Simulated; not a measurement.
The cost of calculations on GaAlBSiH6

GaAlBSiH6 has 10 atoms, and is taken here with a charge of +1 and with spin multiplicity 1. A run at the r²SCAN-D4/def2-SVP level (112 basis functions) needed 2.4 s, on 2 threads of an Intel Xeon Platinum 8259CL (Cascade Lake). Every run below took under ten seconds.

Neighbour distances include: Ga–Al 2.72 Å, B–Si 1.98 Å, Al–B 2.50 Å, Si–H 1.47 Å. No bond of normal length joins GaAlBSiH5 and H, which come within 2.02 Å. Single points, run with an electronic-structure code. Each one ran with 2 threads of an Intel Xeon Platinum 8259CL (Cascade Lake).

Method     Basis                     Energy (hartree)  HOMO–LUMO gap (eV)  Wall time  Notes
r²SCAN-D4  def2-SVP (112 functions)  −2484.38515       2.50                2.4 s      no search from other starts
HF         STO-3G (47 functions)     −2453.00575       –                   1.7 s

No cost ratio is given, since the runs differ in settings.

The r²SCAN-D4/def2-SVP run was launched with:
    dft run input.yaml --threads 2 --pin off --max-ram 4350MiB --events-out events.jsonl --progress --plain --runs-dir runs

Each time is the wall time of a single run on a host shared with other jobs, which makes it rough. The program was a development build of December 2026, and later builds may differ in speed. Unless noted, its times include a search for a lower state from other starts. Results belong to these settings; their convergence is not shown here.
